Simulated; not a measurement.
# The cost of calculations on Sr8MgTi8O24

The system is a supercell of composition Sr8MgTi8O24 with a charge of +2 per cell. A run at the HSE06 level (41 atoms, 1×1×1 shifted k mesh) took 85 s, on 7 threads of an Arm Neoverse V2.

Cell: 41 atoms, edges of 7.783 Å, angles of 90°, 11.50 Å³ per atom. Single points with forces, populations and analysis of states, computed with an electronic-structure code. Settings: a 1×1×1 shifted k mesh; no spin polarisation; symmetry off.
- PBE (plane waves to 420 eV with PAW): 2.5 s on one NVIDIA H100 GPU and 2 threads of an AMD EPYC 7R13 (Zen 3); gap 2.78 eV, largest force 0.140 eV/Å
- r²SCAN (plane waves to 500 eV with PAW): 4.7 s on one NVIDIA H100 GPU and 2 threads of an AMD EPYC 7R13 (Zen 3); gap 3.15 eV, largest force 0.364 eV/Å
- HSE06 (plane waves to 420 eV with PAW): 85 s on 7 threads of an Arm Neoverse V2; gap 4.34 eV, largest force 0.333 eV/Å
- PBE0 (plane waves to 420 eV with PAW): 13 s on one NVIDIA H100 GPU and 2 threads of an AMD EPYC 7R13 (Zen 3); gap 5.11 eV, largest force 0.345 eV/Å

No ratio to PBE is drawn for r²SCAN, HSE06 or PBE0, because of different hardware or settings or a GPU on a shared host. The gap is 1.56 eV wider with HSE06 than with PBE.

The HSE06 run was launched with `dft run in.yaml --threads 7 --pin off --max-ram 13300MiB --runs-dir r --events-out ev --progress --plain`.

Each time is the wall time of a single run on a host shared with other jobs, which makes it rough. Other jobs may have used the GPU too. The program was a development build of December 2026, and later builds may differ in speed. Gaps lie between the cell's highest filled and lowest empty level on the k mesh. The 1×1×1 mesh is coarse, and a denser one would cost more. The results hold for the settings shown, and need not be converged.
